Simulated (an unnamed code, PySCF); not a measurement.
# The cost of calculations on TiBrCl3

TiBrCl3 has 5 atoms, and is taken here as neutral and with spin multiplicity 1. A run at the CCSD(T)/def2-TZVP level (204 basis functions) took 2.0 min in the unnamed code, on 4 threads of an Arm Neoverse V2, building on an earlier run.

Neighbour distances: Ti–Br 2.33 Å, Ti–Cl 2.17 Å. Single points, run with the unnamed code. Settings: no search from other starts. Hardware for each run: 4 threads of an Arm Neoverse V2.

| Method | Basis | Energy (hartree) | Correlation energy (hartree) | HOMO–LUMO gap (eV) | Wall time | Notes |
| --- | --- | --- | --- | --- | --- | --- |
| PBE-D4 | def2-TZVP (204 functions) | −4803.39990 | – | 3.30 | 2.0 s | started from an earlier run |
| r²SCAN-D4 | def2-TZVP (204 functions) | −4804.42836 | – | 3.62 | 6.0 s | started from an earlier run |
| HF | 6-31G (93 functions) | −4799.01736 | – | 11.72 | 0.90 s |  |
| B3LYP-D4 | 6-31G (93 functions) | −4804.07102 | – | 4.77 | 2.0 s |  |
| HSE06-D4 | def2-TZVP (204 functions) | −4803.56581 | – | 4.58 | 3.9 s | started from an earlier run |
| PBE0-D4 | def2-TZVP (204 functions) | −4803.59225 | – | 5.35 | 4.1 s | started from an earlier run |
| PBE-QIDH | def2-TZVP (204 functions) | −4802.89409 | – | – | 7.0 s | 29 frozen orbitals; started from an earlier run |
| RPA@PBE | def2-TZVP (204 functions) | −4801.40172 | −1.91220 | – | 4.5 s | 29 frozen orbitals; started from an earlier run |
| CCSD(T) | def2-TZVP (204 functions) | −4800.93751 | −1.32782 | – | 2.0 min | 29 frozen orbitals; started from an earlier run |

No ratio to PBE-D4/def2-TZVP is drawn for the higher levels, because of different settings or a start from an earlier run.

Another geometry was used too. Neighbour distances: Ti–Br 2.32 Å, Ti–Cl 2.16 Å. Single points, computed with PySCF 2.14.0. Each run used 1 thread of an AMD EPYC 9R14 (Zen 4).

| Method | Basis | Energy (hartree) | HOMO–LUMO gap (eV) | Dipole (D) | Notes |
| --- | --- | --- | --- | --- | --- |
| BLYP | def2-SVPD (156 functions) | −4803.72399 | 3.20 | 0.29 | also forces |
| HF | def2-SVP (117 functions) | −4798.69284 | 11.94 | 0.16 | also forces |
| PBE0 | def2-SVP (117 functions) | −4802.68349 | 5.29 | 0.19 | also forces |
| B2PLYP | STO-3G (63 functions) | −4751.68982 | – | – | 29 frozen orbitals |

The CCSD(T)/def2-TZVP run was launched with `dft run in.yaml --threads 4 --pin off --events-out ev --progress --plain --max-ram 4787MiB`.

Each time is the wall time of a single run on a shared host, where other jobs can slow it. The times of the unnamed code are those of a development build of December 2026. Results belong to these settings; their convergence is not shown here.
